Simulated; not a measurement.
# How long does r²SCAN take for ZrS3?

The system is a crystal of composition ZrS3. A relaxation of cell and atoms at the r²SCAN level (8 atoms, 3×3×3 k mesh) took 2.8 min, on 1 thread of an Arm Neoverse V1. Every run below took under five minutes.

Starting cell: 8 atoms, space group R-3c, edges of 6.409 Å, angles of 58.7°, 22.56 Å³ per atom. Relaxation of cell and atoms, computed with an electronic-structure code. Settings: plane waves to 500 eV with PAW; a 3×3×3 k mesh; no spin polarisation. r²SCAN took 2.8 min on 1 thread of an Arm Neoverse V1. Result: relaxed volume 28.93 Å³/atom, no gap.

Starting cell: 8 atoms, space group R-3c, edges of 6.257 Å, angles of 59.8°, 21.56 Å³ per atom. Relaxation of cell and atoms, run with an electronic-structure code. Further output: fields on a grid. Settings: plane waves to 420 eV with PAW; a 4×4×4 k mesh; no spin polarisation. PBEsol took 35 s on 4 threads of an Intel Xeon Platinum 8259CL (Cascade Lake). Result: relaxed volume 28.44 Å³/atom, no gap.

The r²SCAN run was launched with `dft run input.yaml --threads 1 --pin off --max-ram 3072MiB --backend cpu --events-out ev --progress --plain --runs-dir out`.

Times are wall-clock times, each measured once on a host shared with other jobs, which makes it rough. The times of the program are those of a development build of December 2026. Results belong to these settings; their convergence is not shown here.
